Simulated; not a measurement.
# Si2H6S2 at 12 levels of theory: results, times and hardware

Si2H6S2 has 10 atoms, and is taken here as neutral and with spin multiplicity 1. A run at the CCSD(T)/def2-TZVPP level (252 basis functions) took 67 s, on 4 threads of an Arm Neoverse V2. Every run below took under five minutes.

Neighbour distances: Si–S 1.97 to 2.53 Å, Si–Si 2.35 Å, S–H 1.35 Å, Si–H 1.49 to 1.50 Å. The geometry need not be a minimum. Single points, computed with an electronic-structure code. Each run used 4 threads of an Arm Neoverse V2.

| Method | Basis | Energy (hartree) | Correlation energy (hartree) | HOMO–LUMO gap (eV) | Wall time | Notes |
| --- | --- | --- | --- | --- | --- | --- |
| LDA | def2-TZVPP (252 functions) | −1373.92194 | – | – | 1.1 s |  |
| PBE-D4 | def2-TZVPP (252 functions) | −1378.39098 | – | – | 1.6 s |  |
| B97M-V | def2-TZVPP (252 functions) | −1378.68161 | – | – | 7.5 s |  |
| r²SCAN-D4 | def2-TZVPP (252 functions) | −1378.92418 | – | – | 3.5 s |  |
| HF | STO-3G (42 functions) | −1360.97772 | – | – | 0.10 s |  |
| B3LYP-D4 | def2-TZVPP (252 functions) | −1379.12749 | – | – | 2.4 s |  |
| PBE0-D4 | def2-TZVPP (252 functions) | −1378.51343 | – | 4.97 | 2.6 s |  |
| ωB97M-V | def2-TZVPP (252 functions) | −1378.92502 | – | – | 7.5 s |  |
| B2PLYP | def2-TZVPP (252 functions) | −1378.52496 | – | – | 4.2 s | 20 frozen orbitals |
| MP2 | def2-QZVPP (460 functions) | −1377.17451 | −0.66422 | – | 14 s | 20 frozen orbitals |
| RPA@PBE | def2-TZVPP (252 functions) | −1377.52480 | −1.11987 | – | 3.5 s | 20 frozen orbitals |
| CCSD(T) | def2-TZVPP (252 functions) | −1377.18290 | −0.71309 | – | 67 s | 20 frozen orbitals |

With matching settings and hardware, B2PLYP/def2-TZVPP took about 2.6 times as long as PBE-D4/def2-TZVPP, RPA@PBE/def2-TZVPP about 2.2 times and CCSD(T)/def2-TZVPP about 42 times. No ratio to PBE-D4/def2-TZVPP is drawn for MP2/def2-QZVPP, since the runs differ in settings.

The CCSD(T)/def2-TZVPP run was launched with `dft run in.yaml --threads 4 --pin off --events-out ev --progress --plain --max-ram 9574MiB`.

Each time is the wall time of a single run on a host shared with other jobs, which makes it rough. The program was a development build of December 2026, and later builds may differ in speed. Unless noted, its times include a search for a lower state from other starts. Results belong to these settings; their convergence is not shown here.
